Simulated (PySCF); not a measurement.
# How long does PBE0 take for C2H6Cl2Pb?

C2H6Cl2Pb has 11 atoms, and is taken here as neutral and with spin multiplicity 1. A run at the PBE0 level (120 basis functions) needed 7.7 s in PySCF, on 2 threads of an Arm Neoverse V1, building on an earlier run. Every run below took under a minute.

Neighbour distances: Pb–Cl 2.48 Å, Pb–C 2.25 Å, C–H 1.10 to 1.11 Å. Single points with forces, computed with PySCF 2.14.0. Settings: Pb def2-SVP with ECP60, C def2-SVP, H def2-SVP, Cl def2-SVP (120 functions); density fitting; started from an earlier run. Hardware for each run: 2 threads of an Arm Neoverse V1.

| Method | Energy (hartree) | HOMO–LUMO gap (eV) | Dipole (D) | Wall time |
| --- | --- | --- | --- | --- |
| r²SCAN | −1192.77714 | 4.07 | 5.09 | 11 s |
| HF | −1189.74988 | 12.23 | 5.66 | 3.4 s |
| PBE0 | −1192.38995 | 5.78 | 5.08 | 7.7 s |
| ωB97X | −1192.80214 | 10.09 | 5.21 | 10 s |

No ratio to r²SCAN is drawn for PBE0 or ωB97X, because of a start from an earlier run.

The PBE0 run was launched with `OMP_NUM_THREADS=2 python run.py`.

Each time is the wall time of a single run on a host shared with other jobs, which makes it rough. Results belong to these settings; their convergence is not shown here.
